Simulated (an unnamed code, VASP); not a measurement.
# ScGaS3 at 2 levels of theory: results, times and hardware

The system is a crystal of composition ScGaS3. A relaxation of cell and atoms at the r²SCAN+rVV10 level (10 atoms, 6×6×6 k mesh) finished in 2.2 h in VASP, with 1 MPI rank on an Intel Xeon (Emerald Rapids).

Starting cell: 10 atoms, space group I4/mcm, edges of 6.452 Å, angles of 121.4°, 121.4° and 87.6°, 18.58 Å³ per atom. Relaxation of cell and atoms, computed with VASP 6.6.1. Settings: plane waves to 550 eV with PAW (Ga_d, S, Sc_sv); a 6×6×6 k mesh; no spin polarisation. r²SCAN+rVV10 took 2.2 h with 1 MPI rank on an Intel Xeon (Emerald Rapids). Result: relaxed volume 18.89 Å³/atom, gap 0.12 eV.

The time of r²SCAN+rVV10 includes a first relaxation with PBE, which took 16 min.

Starting cell: 10 atoms, space group I4/mcm, edges of 6.962 Å, angles of 120.2°, 120.2° and 89.7°, 23.81 Å³ per atom. Relaxation of cell and atoms, computed with the unnamed code. Settings: plane waves to 420 eV with PAW; a 4×4×4 k mesh; no spin polarisation; PBEsol. Result: relaxed volume 18.58 Å³/atom, no gap.

Each step of the r²SCAN+rVV10 run was launched with `mpirun -np 1 vasp_std > vasp.out`.

Each time is the wall time of a single run on a host shared with other jobs, which makes it rough. The unnamed code was a development build of December 2026. Gaps are read on the k mesh, which can miss the band edges. The results hold for the settings shown, and need not be converged.
